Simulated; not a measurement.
# Rb5H4: results and run times by method

Rb5H4 has 9 atoms, and is taken here as neutral and with spin multiplicity 2. A run at the CCSD(T)/def2-SVP level (140 basis functions) finished in 4.0 min, on 4 threads of an Arm Neoverse V1, building on an earlier run.

Neighbour distances: Rb–Rb 4.16 to 4.71 Å, Rb–H 2.67 to 2.91 Å. Single points, run with an electronic-structure code. Settings: unrestricted; no search from other starts. Hardware for each run: 4 threads of an Arm Neoverse V1.

| Method | Basis | Energy (hartree) | Correlation energy (hartree) | Dipole (D) | Wall time | Notes |
| --- | --- | --- | --- | --- | --- | --- |
| PBE-D4 | def2-TZVP (189 functions) | −122.83004 | – | 1.12 | 8.5 s | core potential; started from an earlier run; also forces |
| r²SCAN-D4 | def2-TZVP (189 functions) | −122.90550 | – | – | 19 s | core potential; started from an earlier run |
| HF | STO-3G (114 functions) | −14540.24969 | – | – | 5.0 s |  |
| HSE06-D4 | def2-TZVP (189 functions) | −122.82288 | – | – | 12 s | core potential; started from an earlier run |
| PBE0-D4 | def2-TZVP (189 functions) | −122.83238 | – | – | 9.5 s | core potential; started from an earlier run |
| ωB97X-V | def2-TZVP (189 functions) | −122.80581 | – | – | 46 s | core potential; started from an earlier run |
| MP2 | def2-TZVP (189 functions) | −121.70689 | −0.41925 | – | 4.9 s | no frozen orbitals; core potential; started from an earlier run |
| CCSD(T) | def2-SVP (140 functions) | −121.68169 | −0.40038 | – | 4.0 min | no frozen orbitals; core potential; started from an earlier run |

No ratio to PBE-D4/def2-TZVP is drawn for the higher levels, since the runs differ in settings.

The CCSD(T)/def2-SVP run was launched with `dft run in.yaml --threads 4 --pin off --events-out ev --progress --plain --max-ram 4787MiB`.

Times are wall-clock times, each measured once on a shared host, where other jobs can slow it. The program was a development build of December 2026, and later builds may differ in speed. The results hold for the settings shown, and need not be converged.
